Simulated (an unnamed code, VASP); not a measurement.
FePbO3: results and run times by method

The system is a crystal of composition FePbO3. A run at the r²SCAN+U level (10 atoms, 3×5×3 k mesh) needed 13 min in VASP, with 1 MPI rank on an Intel Xeon Platinum 8259CL (Cascade Lake).

Starting cell: 5 atoms, space group P4mm, edges of 3.850, 3.850 and 4.450 Å, angles of 90°, 13.19 Å³ per atom. Relaxation of cell and atoms, computed with the unnamed code. Further output: populations. Settings: plane waves to 420 eV with PAW; a 3×3×3 k mesh; spin-polarised; PBE. Result: relaxed volume 12.30 Å³/atom, no gap, net moment 3.77 μB.

Another cell: 10 atoms, space group P4mm, edges of 5.642, 3.863 and 5.642 Å, angles of 90°, 93.6° and 90°, 12.27 Å³ per atom. Single point with forces, stress, populations and fields on a grid, computed with VASP 6.6.1. Settings: plane waves to 660 eV with PAW (Fe, O, Pb_d); a 3×5×3 k mesh; spin-polarised. r²SCAN+U (U = 6.05 eV on Fe, 1.93 eV on O) took 13 min with 1 MPI rank on an Intel Xeon Platinum 8259CL (Cascade Lake). Result: no gap, pressure 0.5 GPa, largest force 2.167 eV/Å, net moment 8.19 μB.

The forces show that the atoms are well away from equilibrium. The time of r²SCAN+U includes a first step with PBE, which took 5.4 min.

Each step of the r²SCAN+U run was launched with:
    mpirun -np 1 vasp_std > vasp.out

Each time is the wall time of a single run on a host shared with other jobs, which makes it rough. The 3×3×3 mesh is coarse, and a denser one would cost more. The results hold for the settings shown, and need not be converged.
